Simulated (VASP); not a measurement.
# How long does r²SCAN take for Cr3In?

The system is a crystal of composition Cr3In. A run at the r²SCAN level (4 atoms, 9×9×9 k mesh) needed 3.0 min in VASP, with 1 MPI rank on an Intel Xeon.

Starting cell: 4 atoms, space group Pm-3m, edges of 3.816 Å, angles of 90°, 13.90 Å³ per atom. Relaxation of cell and atoms, run with VASP 6.6.1. Settings: plane waves to 500 eV with PAW (Cr_pv, In_d); a 12×12×12 k mesh; no spin polarisation. PBE took 3.1 min with 1 MPI rank on an AMD EPYC (Zen 5). Result: relaxed volume 13.86 Å³/atom, no gap.

Another cell: 4 atoms, space group Pm-3m, edges of 3.938 Å, angles of 90°, 15.27 Å³ per atom. Single point, run with VASP 6.6.1. Settings: plane waves to 550 eV with PAW (Cr_pv, In_d); a 9×9×9 k mesh; no spin polarisation. r²SCAN took 3.0 min with 1 MPI rank on an Intel Xeon. Result: no gap, pressure −17.5 GPa.

The time of r²SCAN includes a first step with PBE, which took 38 s.

Each step of the r²SCAN run was launched with `mpirun -np 1 vasp_std > vasp.out`.

Each time is the wall time of a single run on a host shared with other jobs, which makes it rough. The results hold for the settings shown, and need not be converged.
